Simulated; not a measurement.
The cost of calculations on C3H9OV

C3H9OV has 14 atoms, and is taken here as neutral and with spin multiplicity 3, which need not be its ground state. A run at the CCSD(T)/def2-SVP level (132 basis functions) finished in 6.5 min, on 2 threads of an Intel Xeon at 2.5 GHz (Skylake/Cascade Lake). Every run below took under ten minutes.

Neighbour distances: V–O 1.74 Å, V–C 2.04 Å, C–O 1.38 Å, C–H 1.10 to 1.11 Å. Single points, run with an electronic-structure code. Settings: unrestricted. Each one ran with 2 threads of an Intel Xeon at 2.5 GHz (Skylake/Cascade Lake).

Method   Basis                       Energy (hartree)  Correlation energy (hartree)  Wall time  Notes
MP2      def2-TZVPP (314 functions)  −1137.86931       −1.20786                      5.0 min    9 frozen orbitals
CCSD(T)  def2-SVP (132 functions)    −1137.30292       −0.99407                      6.5 min    9 frozen orbitals

No cost ratio is given, since the runs differ in settings.

The CCSD(T)/def2-SVP run was launched with:
    dft run input.yaml --threads 2 --pin off --max-ram 6090MiB --events-out events.jsonl --progress --plain --runs-dir runs

Each time is the wall time of a single run on a host shared with other jobs, which makes it rough. The program was a development build of December 2026, and later builds may differ in speed. Unless noted, its times include a search for a lower state from other starts. Results belong to these settings; their convergence is not shown here.
